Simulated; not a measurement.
How long does r²SCAN take for AlGeSiH6?

AlGeSiH6 has 9 atoms, and is taken here as neutral and with spin multiplicity 2. A run at the r²SCAN-D4/def2-SVP level (98 basis functions) finished in 3.9 s, on 2 threads of an Intel Xeon Platinum 8259CL (Cascade Lake). Every run below took under ten seconds.

Neighbour distances include: Al–Ge 2.61 Å, Al–Si 2.46 Å, Ge–H 1.63 to 1.85 Å, Si–H 1.50 Å. Single points, computed with an electronic-structure code. Settings: unrestricted. Each one ran with 2 threads of an Intel Xeon Platinum 8259CL (Cascade Lake).

Method     Basis                    Energy (hartree)  Wall time  Notes
r²SCAN-D4  def2-SVP (98 functions)  −2611.89677       3.9 s      no search from other starts
HF         STO-3G (42 functions)    −2579.62197       1.2 s

No ratio is drawn from the two times, since the runs differ in settings.

The r²SCAN-D4/def2-SVP run was launched with:
    dft run input.yaml --threads 2 --pin off --max-ram 4350MiB --events-out events.jsonl --progress --plain --runs-dir runs

Each time is the wall time of a single run on a host shared with other jobs, which makes it rough. The times of the program are those of a development build of December 2026. Unless noted, its times include a search for a lower state from other starts. Results belong to these settings; their convergence is not shown here.
